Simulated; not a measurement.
# CH4AlNS: results and run times by method

CH4AlNS has 8 atoms, and is taken here as neutral and with spin multiplicity 1. A run at the CCSD(T)/def2-TZVPP level (202 basis functions) took 23 s, on 2 threads of an Intel Xeon 6975P-C (Granite Rapids). Every run below took under a minute.

Neighbour distances include: Al–S 2.31 Å, N–S 1.65 Å, C–S 1.57 Å, Al–N 1.92 Å. Single points, run with an electronic-structure code. Settings: def2-TZVPP (202 functions). Each one ran with 2 threads of an Intel Xeon 6975P-C (Granite Rapids).

| Method | Energy (hartree) | Correlation energy (hartree) | HOMO–LUMO gap (eV) | Wall time | Notes |
| --- | --- | --- | --- | --- | --- |
| PBE-D4 | −735.34475 | – | – | 2.1 s |  |
| r²SCAN-D4 | −735.65508 | – | – | 2.7 s |  |
| B3LYP-D4 | −735.80274 | – | – | 2.1 s |  |
| PBE0-D4 | −735.39650 | – | 5.28 | 2.3 s |  |
| ωB97M-V | −735.67048 | – | – | 5.5 s |  |
| CCSD(T) | −734.64471 | −0.71600 | – | 23 s | 12 frozen orbitals |

With matching settings and hardware, r²SCAN-D4 took about 1.3 times as long as PBE-D4, ωB97M-V about 2.6 times and CCSD(T) about 11 times.

The CCSD(T) run was launched with `dft run in.yaml --threads 2 --pin off --events-out ev --progress --plain --max-ram 4352MiB`.

Each time is the wall time of a single run on a shared host, where other jobs can slow it. The times of the program are those of a development build of December 2026. Unless noted, its times include a search for a lower state from other starts. Results belong to these settings; their convergence is not shown here.
